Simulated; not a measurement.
# How long does PBE0 take for Ga10P10H28?

Ga10P10H28 has 48 atoms, and is taken here with a charge of −1 and with spin multiplicity 2. A run at the PBE0-D4/def2-SVP level (640 basis functions) finished in 36 s, on one NVIDIA H100 GPU and 5 threads of an AMD EPYC 7R13 (Zen 3). Every run below took under a minute.

Neighbour distances: Ga–P 2.34 to 2.45 Å, Ga–H 1.57 to 1.59 Å, P–H 1.43 Å. Single points, computed with an electronic-structure code. Settings: def2-SVP (640 functions); unrestricted; no search from other starts; density fitting. Each run used one NVIDIA H100 GPU and 5 threads of an AMD EPYC 7R13 (Zen 3).
- PBE-D4 (started from an earlier run): 21 s; energy −22671.42883 hartree
- PBE0-D4: 36 s; energy −22672.16941 hartree

No ratio is drawn from the two times, since the runs differ in settings. The highest filled level lies above zero in at least one run, where the extra charge is then held only by the finite basis.

The PBE0-D4 run was launched with `dft run in.yaml --threads 5 --pin off --events-out ev --progress --plain --max-ram 66560MiB --backend cuda --devices 0, --max-vram 37GiB`.

Each time is the wall time of a single run on a host shared with other jobs, which makes it rough. Other jobs may have used the GPU too. The program was a development build of December 2026, and later builds may differ in speed. The results hold for the settings shown, and need not be converged.
